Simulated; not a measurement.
# CH2SZn: results and run times by method

CH2SZn has 5 atoms, and is taken here as neutral and with spin multiplicity 1. A run at the CCSD(T)/def2-TZVPP level (165 basis functions) took 33 s, on 2 threads of an Arm Neoverse V1.

Neighbour distances: Zn–C 1.92 Å, C–S 1.60 Å, Zn–H 1.54 Å, S–H 1.39 Å. Single points, computed with an electronic-structure code. Settings: def2-TZVPP (165 functions). Each run used 2 threads of an Arm Neoverse V1.

| Method | Energy (hartree) | Correlation energy (hartree) | HOMO–LUMO gap (eV) | Wall time | Notes |
| --- | --- | --- | --- | --- | --- |
| PBE-D4 | −2216.32170 | – | – | 1.6 s |  |
| r²SCAN-D4 | −2216.74060 | – | – | 3.9 s |  |
| B3LYP-D4 | −2216.88279 | – | – | 2.5 s |  |
| PBE0-D4 | −2216.36819 | – | 3.26 | 2.5 s |  |
| ωB97M-V | −2216.66729 | – | – | 8.5 s |  |
| CCSD(T) | −2215.11883 | −0.84875 | – | 33 s | 15 frozen orbitals |

With matching settings and hardware, r²SCAN-D4 took about 2.4 times as long as PBE-D4, ωB97M-V about 5.3 times and CCSD(T) about 21 times.

The CCSD(T) run was launched with `dft run in.yaml --threads 2 --pin off --events-out ev --progress --plain --max-ram 4352MiB`.

Each time is the wall time of a single run on a shared host, where other jobs can slow it. The times of the program are those of a development build of December 2026. Unless noted, its times include a search for a lower state from other starts. Results belong to these settings; their convergence is not shown here.
